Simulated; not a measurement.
# How long does CCSD(T) take for C4H12Mo?

C4H12Mo has 17 atoms, and is taken here as neutral and with spin multiplicity 3, which need not be its ground state. A run at the CCSD(T)/def2-SVP level (147 basis functions) took 3.4 min, on 4 threads of an Arm Neoverse V1, building on an earlier run.

Neighbour distances: Mo–C 2.08 Å, C–H 1.11 Å. Single points, run with an electronic-structure code. Settings: unrestricted; no search from other starts. Each run used 4 threads of an Arm Neoverse V1.

| Method | Basis | Energy (hartree) | Correlation energy (hartree) | Wall time | Notes |
| --- | --- | --- | --- | --- | --- |
| PBE-D4 | def2-TZVP (236 functions) | −227.67908 | – | 5.5 s | core potential; started from an earlier run |
| r²SCAN-D4 | def2-TZVP (236 functions) | −227.81653 | – | 12 s | core potential; started from an earlier run |
| HF | STO-3G (59 functions) | −4092.58024 | – | 0.65 s |  |
| PBE0-D4 | def2-TZVP (236 functions) | −227.66599 | – | 11 s | core potential; started from an earlier run; also forces |
| ωB97X-V | def2-TZVP (236 functions) | −227.77301 | – | 22 s | core potential; started from an earlier run |
| PBE-QIDH | def2-TZVP (236 functions) | −227.52363 | – | 11 s | 4 frozen orbitals; core potential; started from an earlier run |
| MP2 | def2-TZVP (236 functions) | −227.11673 | −1.11974 | 6.5 s | 4 frozen orbitals; core potential; started from an earlier run |
| RPA@PBE | def2-TZVP (236 functions) | −227.74168 | −1.82244 | 12 s | 4 frozen orbitals; core potential; started from an earlier run |
| CCSD(T) | def2-SVP (147 functions) | −226.82608 | −1.02746 | 3.4 min | 4 frozen orbitals; core potential; started from an earlier run |

No ratio to PBE-D4/def2-TZVP is drawn for the higher levels, because of different settings or a start from an earlier run.

The CCSD(T)/def2-SVP run was launched with `dft run in.yaml --threads 4 --pin off --events-out ev --progress --plain --max-ram 4787MiB`.

Each time is the wall time of a single run on a host shared with other jobs, which makes it rough. The times of the program are those of a development build of December 2026. The results hold for the settings shown, and need not be converged.
